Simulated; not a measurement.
# How long does CCSD(T) take for C4H5BF2O?

C4H5BF2O (SMILES CC1=[O+][B-](F)(F)C=C1) has 13 atoms, and is taken here as neutral and with spin multiplicity 1. A run at the CCSD(T)/def2-SVP level (137 basis functions) took 30 s, on 4 threads of an Arm Neoverse V1. Every run below took under a minute.

Neighbour distances include: C–O 1.26 Å, B–F 1.36 Å, B–O 1.66 Å, C–C 1.35 to 1.48 Å. Single points, computed with an electronic-structure code. Each one ran with 4 threads of an Arm Neoverse V1.
- MP2 (def2-TZVPP, 318 functions; 8 frozen orbitals): 7.2 s; energy −454.58469 hartree, correlation energy −1.45623 hartree
- CCSD(T) (def2-SVP, 137 functions; 8 frozen orbitals): 30 s; energy −453.82348 hartree, correlation energy −1.23274 hartree

No ratio is drawn from the two times, since the runs differ in settings.

Another geometry was used too. Neighbour distances include: C–O 1.24 Å, B–F 1.36 Å, B–O 1.65 Å, C–C 1.34 to 1.48 Å. Single point, run with an electronic-structure code. Settings: def2-SVP (137 functions); no search from other starts. r²SCAN-D4 took 1.7 s on 4 threads of an Arm Neoverse V1. Result: energy −454.74943 hartree.

The CCSD(T)/def2-SVP run was launched with `dft run input.yaml --threads 4 --pin off --max-ram 7830MiB --events-out events.jsonl --progress --plain --runs-dir runs`.

Times are wall-clock times, each measured once on a host shared with other jobs, which makes it rough. The times of the program are those of a development build of December 2026. Unless noted, its times include a search for a lower state from other starts. The results hold for the settings shown, and need not be converged.
